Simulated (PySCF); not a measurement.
# C8H4Pb at 4 levels of theory: results, times and hardware

C8H4Pb has 13 atoms, and is taken here as neutral and with spin multiplicity 1. A run at the B3LYP level (158 basis functions) needed 4.5 s in PySCF, on 4 threads of an AMD EPYC 9R45 (Zen 5), building on an earlier run.

Neighbour distances: Pb–C 2.14 Å, C–C 1.22 Å, C–H 1.08 Å. Single points with forces, computed with PySCF 2.14.0. Settings: Pb def2-SVP with ECP60, C def2-SVP, H def2-SVP (158 functions); density fitting; started from an earlier run. Each run used 4 threads of an AMD EPYC 9R45 (Zen 5).

| Method | Energy (hartree) | HOMO–LUMO gap (eV) | Wall time |
| --- | --- | --- | --- |
| BP86 | −499.66397 | 5.06 | 4.5 s |
| r²SCAN | −499.41464 | 5.55 | 6.3 s |
| B3LYP | −499.59365 | 6.85 | 4.5 s |
| TPSSh | −499.49215 | 6.15 | 6.4 s |

No ratio to BP86 is drawn for r²SCAN, B3LYP or TPSSh, because of a start from an earlier run.

The B3LYP run was launched with `OMP_NUM_THREADS=4 python run.py`.

Each time is the wall time of a single run on a host shared with other jobs, which makes it rough. Results belong to these settings; their convergence is not shown here.
